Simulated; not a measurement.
Timings for NbMo23HS48: PBE, HSE06 and more

The system is a supercell of composition NbMo23HS48 with a charge of −1 per cell. A run at the HSE06 level (73 atoms, 1×1×1 shifted k mesh) needed 1.9 min, on one NVIDIA H100 GPU and 4 threads of an AMD EPYC 7R13 (Zen 3), building on an earlier run.

Cell: 73 atoms, edges of 10.816, 10.816 and 12.083 Å, angles of 90°, 90° and 120°, 16.77 Å³ per atom. Single points with forces, computed with an electronic-structure code. Settings: spin-polarised; total moment held. Each run used one NVIDIA H100 GPU and 4 threads of an AMD EPYC 7R13 (Zen 3).

Method  Basis                         k mesh         Gap (eV)  Largest force (eV/Å)  Net moment (μB)  Wall time  Notes
PBE     PAW (an earlier set), 420 eV  2×2×2 shifted  none      0.078                 1.00             38 s       started from an earlier run; also populations, field gradients and analysis of states
r²SCAN  PAW (an earlier set), 500 eV  1×1×1 shifted  0.19      0.212                 1.00             37 s
HSE06   PAW (an earlier set), 420 eV  1×1×1 shifted  –         0.562                 –                1.9 min    started from an earlier run; also populations, field gradients and analysis of states

No ratio to PBE is drawn for r²SCAN or HSE06, since the runs differ in settings. At one k point in this cell, the results of HSE06 may be off.

Times are wall-clock times, each measured once on a host shared with other jobs, which makes it rough. Other jobs may have used the GPU too. The times of the program are those of a development build of December 2026. With spin, its times can include a search for a lower state. Gaps lie between the cell's highest filled and lowest empty level on the k mesh. Some runs may not have reached the lowest state. Results belong to these settings; their convergence is not shown here.
